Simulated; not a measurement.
# KF2: results and run times by method

KF2 has 3 atoms, and is taken here as neutral and with spin multiplicity 4, which need not be its ground state. A run at the CCSD(T)/def2-TZVPP level (95 basis functions) finished in 11 s, on 4 threads of an Arm Neoverse V1, building on an earlier run. Every run below took under five minutes.

No bond of normal length joins K, F and F, which come within 3.78 Å. Single points, run with an electronic-structure code. Settings: unrestricted; no search from other starts. Each run used 4 threads of an Arm Neoverse V1.

| Method | Basis | Energy (hartree) | Correlation energy (hartree) | Wall time | Notes |
| --- | --- | --- | --- | --- | --- |
| PBE-D4 | def2-TZVP (95 functions) | −799.03228 | – | 2.7 s | started from an earlier run |
| r²SCAN-D4 | def2-TZVP (95 functions) | −799.32638 | – | 9.0 s | started from an earlier run |
| HF | 6-31G (45 functions) | −797.84019 | – | 0.70 s |  |
| HSE06-D4 | def2-TZVP (95 functions) | −799.07683 | – | 5.0 s | started from an earlier run |
| r²SCANh-D4 | def2-TZVP (95 functions) | −799.32167 | – | 17 s | started from an earlier run |
| ωB97M-V | def2-TZVP (95 functions) | −799.36951 | – | 73 s | started from an earlier run |
| PBE-QIDH | def2-TZVP (95 functions) | −798.97128 | – | 11 s | 7 frozen orbitals; started from an earlier run |
| MP2 | def2-TZVP (95 functions) | −798.52997 | −0.55604 | 5.5 s | 7 frozen orbitals; started from an earlier run |
| RPA@PBE | def2-TZVP (95 functions) | −798.87493 | −0.92069 | 7.0 s | 7 frozen orbitals; started from an earlier run |
| CCSD(T) | def2-TZVPP (95 functions) | −798.57460 | −0.60067 | 11 s | 7 frozen orbitals; started from an earlier run |

No ratio to PBE-D4/def2-TZVP is drawn for the higher levels, because of different settings or a start from an earlier run.

The CCSD(T)/def2-TZVPP run was launched with `dft run in.yaml --threads 4 --pin off --events-out ev --progress --plain --max-ram 3916MiB`.

Times are wall-clock times, each measured once on a host shared with other jobs, which makes it rough. The program was a development build of December 2026, and later builds may differ in speed. Results belong to these settings; their convergence is not shown here.
